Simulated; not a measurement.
# Timings for CH2OSi2: HF and r²SCAN

CH2OSi2 (SMILES [C+]1=[SiH-]2O[SiH]12) has 6 atoms, and is taken here as neutral and with spin multiplicity 1. A run at the r²SCAN-D4/def2-SVP level (74 basis functions) took 0.90 s, on 1 thread of an Intel Xeon 6975P-C (Granite Rapids). Every run below took under ten seconds.

Neighbour distances: Si–Si 2.38 Å, Si–O 1.69 to 1.70 Å, Si–C 1.83 to 1.84 Å, Si–H 1.45 Å. Single points, computed with an electronic-structure code. Each run used 1 thread of an Intel Xeon 6975P-C (Granite Rapids).

| Method | Basis | Energy (hartree) | Wall time | Notes |
| --- | --- | --- | --- | --- |
| r²SCAN-D4 | def2-SVP (74 functions) | −692.98549 | 0.90 s | no search from other starts |
| HF | STO-3G (30 functions) | −683.33341 | 0.12 s |  |

No ratio is drawn from the two times, since the runs differ in settings.

The r²SCAN-D4/def2-SVP run was launched with `dft run input.yaml --threads 1 --pin off --max-ram 2610MiB --events-out events.jsonl --progress --plain --runs-dir runs`.

Times are wall-clock times, each measured once on a shared host, where other jobs can slow it. The program was a development build of December 2026, and later builds may differ in speed. Unless noted, its times include a search for a lower state from other starts. The results hold for the settings shown, and need not be converged.
